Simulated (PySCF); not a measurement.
# C4H4F2O2 at 2 levels of theory: results, times and hardware

C4H4F2O2 (SMILES O=C1CC(C(F)F)O1) has 12 atoms, and is taken here as neutral and with spin multiplicity 1. A TDDFT calculation at the PBE0/def2-SVPD level (204 basis functions) needed 16 s in PySCF, on 1 thread of an AMD EPYC 9B45 (Zen 5). Every run below took under a minute.

Neighbour distances: C–F 1.35 Å, C–O 1.18 to 1.43 Å, C–C 1.52 to 1.54 Å, C–H 1.09 to 1.10 Å. TDDFT calculations with polarisability, computed with PySCF 2.14.0 (with in-house routines). Settings: density fitting. Each one ran with 1 thread of an AMD EPYC 9B45 (Zen 5).

| Method | Basis | Lowest singlet excitation (eV) | HOMO–LUMO gap (eV) | Wall time | Notes |
| --- | --- | --- | --- | --- | --- |
| OLYP | 6-31++G** (168 functions) | 5.81 | 5.67 | 13 s | 3 singlets |
| PBE0 | def2-SVPD (204 functions) | 6.03 | 8.36 | 16 s | 6 singlets and 2 triplets |

No cost ratio is given, since the runs differ in settings.

Each time is the wall time of a single run on a host shared with other jobs, which makes it rough. Results belong to these settings; their convergence is not shown here.
